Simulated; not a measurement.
# GeSiH2BrF: results and run times by method

GeSiH2BrF (SMILES F[SiH]([GeH])Br) has 6 atoms, and is taken here as neutral and with spin multiplicity 1. A run at the r²SCAN-D4/def2-SVP level (106 basis functions) needed 1.5 s, on 2 threads of an Intel Xeon at 2.7 GHz. Every run below took under ten seconds.

Neighbour distances include: Si–Br 2.24 Å, Ge–Si 2.43 Å, Si–F 1.62 Å, Ge–H 1.61 Å. Single points, run with an electronic-structure code. Each run used 2 threads of an Intel Xeon at 2.7 GHz.

| Method | Basis | Energy (hartree) | Wall time | Notes |
| --- | --- | --- | --- | --- |
| r²SCAN-D4 | def2-SVP (106 functions) | −5040.92770 | 1.5 s | no search from other starts |
| HF | STO-3G (52 functions) | −4981.23002 | 0.45 s |  |

No ratio is drawn from the two times, since the runs differ in settings.

The r²SCAN-D4/def2-SVP run was launched with `dft run input.yaml --threads 2 --pin off --max-ram 4350MiB --events-out events.jsonl --progress --plain --runs-dir runs`.

Times are wall-clock times, each measured once on a host shared with other jobs, which makes it rough. The times of the program are those of a development build of December 2026. Unless noted, its times include a search for a lower state from other starts. Results belong to these settings; their convergence is not shown here.
